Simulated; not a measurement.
# How long does r²SCAN take for C5H6O2SSi?

C5H6O2SSi (SMILES C#CC1(C=O)CO[SiH2]S1) has 15 atoms, and is taken here as neutral and with spin multiplicity 1. A run at the r²SCAN-D4/def2-SVP level (164 basis functions) took 2.8 s, on 4 threads of an Arm Neoverse V2. Every run below took under ten seconds.

Neighbour distances include: Si–S 2.17 Å, C–S 1.86 Å, Si–O 1.62 Å, C–O 1.20 to 1.40 Å. Single points, computed with an electronic-structure code. Each run used 4 threads of an Arm Neoverse V2.

| Method | Basis | Energy (hartree) | Wall time | Notes |
| --- | --- | --- | --- | --- |
| r²SCAN-D4 | def2-SVP (164 functions) | −1031.51921 | 2.8 s | no search from other starts |
| HF | STO-3G (59 functions) | −1016.90591 | 0.32 s |  |

No cost ratio is given, since the runs differ in settings.

The r²SCAN-D4/def2-SVP run was launched with `dft run input.yaml --threads 4 --pin off --max-ram 7830MiB --events-out events.jsonl --progress --plain --runs-dir runs`.

Times are wall-clock times, each measured once on a host shared with other jobs, which makes it rough. The times of the program are those of a development build of December 2026. Unless noted, its times include a search for a lower state from other starts. Results belong to these settings; their convergence is not shown here.
